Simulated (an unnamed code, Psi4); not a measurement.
# Timings for NaNH2: r²SCAN and more

NaNH2 has 4 atoms, and is taken here as neutral and with spin multiplicity 1.

Neighbour distances: Na–N 2.07 Å, Na–H 2.24 to 2.40 Å, N–H 1.03 to 1.06 Å. Single points, computed with the unnamed code. Each run used 1 thread of an Intel Xeon at 2.5 GHz (Skylake/Cascade Lake).

| Method | Basis | Energy (hartree) | Wall time | Notes |
| --- | --- | --- | --- | --- |
| r²SCAN-D4 | def2-SVP (39 functions) | −218.04330 | 1.6 s | no search from other starts |
| HF | STO-3G (16 functions) | −214.68197 | 0.18 s |  |

No ratio is drawn from the two times, since the runs differ in settings.

Another geometry was used too. Neighbour distances: Na–N 2.01 Å, Na–H 2.44 Å, N–H 1.09 Å. Single point, computed with Psi4 1.11. Settings: cc-pVTZ (92 functions), CCSD(T) (6 frozen orbitals). Result: energy −217.71227 hartree, correlation energy −0.26947 hartree.

The CCSD(T)/cc-pVTZ run was launched with `psi4 -i job.dat -o job.out -n 1`.

Each time is the wall time of a single run on a shared host, where other jobs can slow it. The unnamed code was a development build of December 2026, and later builds may differ in speed. Unless noted, its times include a search for a lower state from other starts. The results hold for the settings shown, and need not be converged.
